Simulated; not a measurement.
# Timings for MnCu: PBE and r²SCAN

The system is a crystal of composition MnCu. A run at the r²SCAN level (4 atoms, 6×6×4 k mesh) took 17 s, on 1 thread of an Intel Xeon 6975P-C (Granite Rapids). Every run below took under five minutes.

Starting cell: 4 atoms, space group P6_3/mmc, edges of 3.851, 3.851 and 4.772 Å, angles of 90°, 90° and 120°, 15.32 Å³ per atom. Relaxation of cell and atoms, computed with an electronic-structure code. Further output: populations. Settings: plane waves to 420 eV with PAW; a 12×12×10 k mesh; spin-polarised. PBE took 1.8 min on 1 thread of an AMD EPYC 7R43 (Zen 3). Result: relaxed volume 15.40 Å³/atom, no gap, net moment 7.91 μB.

Another cell: 4 atoms, space group P6_3/mmc, edges of 4.139, 4.139 and 5.012 Å, angles of 90°, 90° and 120°, 18.59 Å³ per atom. Single point with forces, stress and populations, run with an electronic-structure code. Settings: plane waves to 500 eV with PAW; a 6×6×4 k mesh; spin-polarised. r²SCAN took 17 s on 1 thread of an Intel Xeon 6975P-C (Granite Rapids). Result: no gap, pressure −9.2 GPa, net moment 9.17 μB.

The r²SCAN run was launched with `dft run input.yaml --threads 1 --pin off --max-ram 2560MiB --backend cpu --events-out ev --progress --plain --runs-dir out`.

Times are wall-clock times, each measured once on a shared host, where other jobs can slow it. The program was a development build of December 2026, and later builds may differ in speed. With spin, its times can include a search for a lower state. Some runs may not have reached the lowest state. The results hold for the settings shown, and need not be converged.
